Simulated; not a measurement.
# What r²SCAN and CCSD(T) cost for C2H8SiZn

C2H8SiZn (SMILES [CH3][Zn][CH2][SiH3]) has 12 atoms, and is taken here as neutral and with spin multiplicity 1. A run at the CCSD(T)/def2-SVP level (117 basis functions) needed 22 s, on 2 threads of an Arm Neoverse V1.

Neighbour distances: Zn–C 1.92 to 1.93 Å, Si–C 1.87 Å, Si–H 1.49 Å, C–H 1.10 Å. Single points, computed with an electronic-structure code. Hardware for each run: 2 threads of an Arm Neoverse V1.

| Method | Basis | Energy (hartree) | Correlation energy (hartree) | Wall time | Notes |
| --- | --- | --- | --- | --- | --- |
| MP2 | def2-TZVPP (280 functions) | −2148.49428 | −1.34177 | 8.7 s | 12 frozen orbitals |
| CCSD(T) | def2-SVP (117 functions) | −2147.54912 | −0.82950 | 22 s | 12 frozen orbitals |

No cost ratio is given, since the runs differ in settings.

Another geometry was used too. Neighbour distances: Zn–C 2.04 to 2.05 Å, Si–C 1.88 Å, Si–H 1.47 Å, C–H 1.09 Å. Single point, computed with an electronic-structure code. Settings: def2-SVP (117 functions); no search from other starts. r²SCAN-D4 took 2.5 s on 2 threads of an Arm Neoverse V1. Result: energy −2149.39861 hartree.

The CCSD(T)/def2-SVP run was launched with `dft run input.yaml --threads 2 --pin off --max-ram 4350MiB --events-out events.jsonl --progress --plain --runs-dir runs`.

Times are wall-clock times, each measured once on a shared host, where other jobs can slow it. The times of the program are those of a development build of December 2026. Unless noted, its times include a search for a lower state from other starts. The results hold for the settings shown, and need not be converged.
